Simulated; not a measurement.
# What HF and r²SCAN cost for MgSnH2O2Cl2

MgSnH2O2Cl2 has 8 atoms, and is taken here as neutral and with spin multiplicity 1. A run at the r²SCAN-D4/def2-SVP level (118 basis functions) finished in 1.9 s, on 2 threads of an Intel Xeon Platinum 8581C (Emerald Rapids). Every run below took under ten seconds.

Neighbour distances include: Sn–Cl 2.59 Å, Mg–Sn 3.47 Å, Sn–O 2.01 Å, Mg–Cl 2.25 to 2.27 Å. Single points, run with an electronic-structure code. Hardware for each run: 2 threads of an Intel Xeon Platinum 8581C (Emerald Rapids).

| Method | Basis | Energy (hartree) | Wall time | Notes |
| --- | --- | --- | --- | --- |
| r²SCAN-D4 | def2-SVP (118 functions) | −1486.11742 | 1.9 s | no search from other starts; core potential |
| HF | STO-3G (66 functions) | −7218.65720 | 0.62 s |  |

No ratio is drawn from the two times, since the runs differ in settings.

The r²SCAN-D4/def2-SVP run was launched with `dft run input.yaml --threads 2 --pin off --max-ram 4350MiB --events-out events.jsonl --progress --plain --runs-dir runs`.

Each time is the wall time of a single run on a shared host, where other jobs can slow it. The times of the program are those of a development build of December 2026. Unless noted, its times include a search for a lower state from other starts. The results hold for the settings shown, and need not be converged.
